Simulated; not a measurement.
# How long does CCSD(T) take for C6H8Si?

C6H8Si (SMILES C=C[SiH]1C=CC=C1) has 15 atoms, and is taken here as neutral and with spin multiplicity 1. A run at the CCSD(T)/def2-SVP level (142 basis functions) needed 92 s, on 2 threads of an AMD EPYC (Zen 3). Every run below took under five minutes.

Neighbour distances: Si–C 1.87 to 1.88 Å, C–C 1.34 to 1.48 Å, Si–H 1.50 Å, C–H 1.09 to 1.10 Å. Single points, computed with an electronic-structure code. Each run used 2 threads of an AMD EPYC (Zen 3).

| Method | Basis | Energy (hartree) | Correlation energy (hartree) | Wall time | Notes |
| --- | --- | --- | --- | --- | --- |
| MP2 | def2-TZVPP (340 functions) | −521.90886 | −1.06762 | 48 s | 11 frozen orbitals |
| CCSD(T) | def2-SVP (142 functions) | −521.46461 | −0.98235 | 92 s | 11 frozen orbitals |

No cost ratio is given, since the runs differ in settings.

Another geometry was used too. Neighbour distances: Si–C 1.89 Å, C–C 1.32 to 1.46 Å, Si–H 1.47 Å, C–H 1.08 Å. Single point, computed with an electronic-structure code. Settings: def2-SVP (142 functions); no search from other starts. r²SCAN-D4 took 6.9 s on 2 threads of an AMD EPYC (Zen 3). Result: energy −522.44844 hartree, HOMO–LUMO gap 3.51 eV.

The CCSD(T)/def2-SVP run was launched with `dft run input.yaml --threads 2 --pin off --max-ram 5220MiB --events-out events.jsonl --progress --plain --runs-dir runs`.

Each time is the wall time of a single run on a shared host, where other jobs can slow it. The times of the program are those of a development build of December 2026. Unless noted, its times include a search for a lower state from other starts. Results belong to these settings; their convergence is not shown here.
